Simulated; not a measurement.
# How long does HSE06 take for Ga48NO71?

The system is a supercell of composition Ga48NO71 with a charge of −1 per cell. A relaxation of the atoms at the HSE06 level (120 atoms, 1×1×1 shifted k mesh) finished in 2.1 min, on one NVIDIA GB300 GPU and 8 threads of an Arm Neoverse V2.

Starting cell: 120 atoms, edges of 12.277, 9.142 and 11.621 Å, angles of 90°, 103.7° and 90°, 10.56 Å³ per atom. Relaxation of the atoms, computed with an electronic-structure code. Further output: populations and analysis of states. Settings: plane waves to 420 eV with PAW; a 1×1×1 shifted k mesh; no spin polarisation; symmetry off. HSE06 took 2.1 min on one NVIDIA GB300 GPU and 8 threads of an Arm Neoverse V2. Result: gap 3.07 eV.

Starting cell: 120 atoms, edges of 12.277, 9.142 and 11.621 Å, angles of 90°, 103.7° and 90°, 10.56 Å³ per atom. Its atoms' positions may differ from those above. Relaxation of the atoms, computed with an electronic-structure code. Further output: populations. Settings: plane waves to 420 eV with PAW; a 1×1×1 shifted k mesh; no spin polarisation; symmetry off. PBEsol took 5.8 s on one NVIDIA GB200 GPU and 8 threads of an Arm Neoverse V2. Result: gap 1.96 eV.

The HSE06 run was launched with `dft run in.yaml --threads 8 --pin off --max-ram 118750MiB --runs-dir r --events-out ev --progress --plain --backend cuda --devices 0,`.

Each time is the wall time of a single run on a host shared with other jobs, which makes it rough. Other jobs may have used the GPU too. The program was a development build of December 2026, and later builds may differ in speed. Gaps lie between the cell's highest filled and lowest empty level on the k mesh. The results hold for the settings shown, and need not be converged.
